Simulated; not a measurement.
SiHOI: results and run times by method

SiHOI has 4 atoms, and is taken here as neutral and with spin multiplicity 1. A run at the CCSD(T)/def2-TZVPP level (137 basis functions) needed 24 s, on 2 threads of an Arm Neoverse V2. Every run below took under a minute.

Neighbour distances: Si–O 1.51 Å, I–H 1.63 Å. No bond of normal length joins SiO and HI, which come within 1.91 Å. Single points, computed with an electronic-structure code. Settings: def2-TZVPP (137 functions); core potential. Each one ran with 2 threads of an Arm Neoverse V2.

Method     Energy (hartree)  Correlation energy (hartree)  HOMO–LUMO gap (eV)  Wall time  Notes
PBE-D4     −662.84552        –                             –                   1.4 s
r²SCAN-D4  −663.12711        –                             –                   2.7 s
B3LYP-D4   −663.20256        –                             –                   1.9 s
PBE0-D4    −662.88616        –                             4.63                1.8 s
ωB97M-V    −663.02694        –                             –                   6.0 s
CCSD(T)    −661.94001        −0.85159                      –                   24 s       10 frozen orbitals

With matching settings and hardware, r²SCAN-D4 took about 2.0 times as long as PBE-D4, ωB97M-V about 4.5 times and CCSD(T) about 18 times.

The CCSD(T) run was launched with:
    dft run in.yaml --threads 2 --pin off --events-out ev --progress --plain --max-ram 4352MiB

Times are wall-clock times, each measured once on a shared host, where other jobs can slow it. The times of the program are those of a development build of December 2026. Unless noted, its times include a search for a lower state from other starts. Results belong to these settings; their convergence is not shown here.
